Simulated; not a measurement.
# How long does HSE06 take for La3ScO6?

The system is a crystal of composition La3ScO6. A run at the HSE06 level (10 atoms, 2×4×2 k mesh) finished in 2.2 min, on 4 threads of an Arm Neoverse V1. Every run below took under five minutes.

Cell: 10 atoms, space group Amm2, edges of 6.353, 3.914 and 6.353 Å, angles of 90°, 84.1° and 90°, 15.71 Å³ per atom. Single points with forces, stress and bands on a path, run with an electronic-structure code. Settings: no spin polarisation. Each run used 4 threads of an Arm Neoverse V1.
- PBE (plane waves to 420 eV with PAW; 4×6×4 mesh; also fields on a grid): 26 s; gap 3.70 eV, pressure 1.5 GPa, largest force 0.077 eV/Å
- r²SCAN (plane waves to 500 eV with PAW; 4×6×4 mesh): 19 s; gap 4.10 eV, pressure 0.0 GPa, largest force 0.001 eV/Å
- HSE06 (plane waves to 420 eV with PAW; 2×4×2 mesh): 2.2 min; gap 5.20 eV, pressure −1.1 GPa, largest force 0.100 eV/Å
- PBE0 (plane waves to 420 eV with PAW; 2×4×2 mesh; also fields on a grid): 2.2 min; gap 5.95 eV, pressure −1.0 GPa, largest force 0.098 eV/Å

No ratio to PBE is drawn for r²SCAN, HSE06 or PBE0, since the runs differ in settings.

Starting cell: 10 atoms, space group Amm2, edges of 6.402, 3.903 and 6.403 Å, angles of 90°, 84.5° and 90°, 15.92 Å³ per atom. Relaxation of cell and atoms, computed with an electronic-structure code. Further output: fields on a grid. Settings: plane waves to 500 eV with PAW; a 4×6×4 k mesh; no spin polarisation. r²SCAN took 2.0 min on 4 threads of an Arm Neoverse V2. Result: relaxed volume 15.71 Å³/atom, gap 4.10 eV.

The HSE06 run was launched with `dft run input.yaml --threads 4 --pin off --max-ram 6451MiB --backend cpu --events-out ev --progress --plain --runs-dir out`.

Each time is the wall time of a single run on a shared host, where other jobs can slow it. The program was a development build of December 2026, and later builds may differ in speed. Gaps are read on the k mesh, which can miss the band edges. Results belong to these settings; their convergence is not shown here.
